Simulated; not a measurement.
# Timings for C9H18CuN3: PBE, B3LYP and more

C9H18CuN3 has 31 atoms, and is taken here with a charge of +1 and with spin multiplicity 2. A run at the B3LYP-D4/def2-TZVP level (525 basis functions) finished in 5.0 s, on one NVIDIA H100 GPU and 2 threads of an AMD EPYC 7R13 (Zen 3), building on an earlier run. Every run below took under ten seconds.

Neighbour distances include: Cu–N 2.05 Å, Cu–C 1.79 to 2.45 Å, C–N 1.19 to 1.44 Å, C–C 1.51 to 1.54 Å. Single points, run with an electronic-structure code. Settings: def2-TZVP (525 functions); unrestricted; no search from other starts; density fitting. Each run used one NVIDIA H100 GPU and 2 threads of an AMD EPYC 7R13 (Zen 3).

| Method | Energy (hartree) | Wall time | Notes |
| --- | --- | --- | --- |
| PBE-D4 | −2157.66178 | 4.2 s | started from an earlier run |
| B3LYP-D4 | −2158.64943 | 5.0 s | started from an earlier run |
| PBE0-D4 | −2157.69537 | 7.5 s |  |

No ratio to PBE-D4 is drawn for B3LYP-D4 or PBE0-D4, because of different settings or a start from an earlier run.

The B3LYP-D4 run was launched with `dft run in.yaml --threads 2 --pin off --events-out ev --progress --plain --max-ram 32768MiB --backend cuda --devices 0, --max-vram 18GiB`.

Times are wall-clock times, each measured once on a shared host, where other jobs can slow it. Other jobs may have used the GPU too. The program was a development build of December 2026, and later builds may differ in speed. Results belong to these settings; their convergence is not shown here.
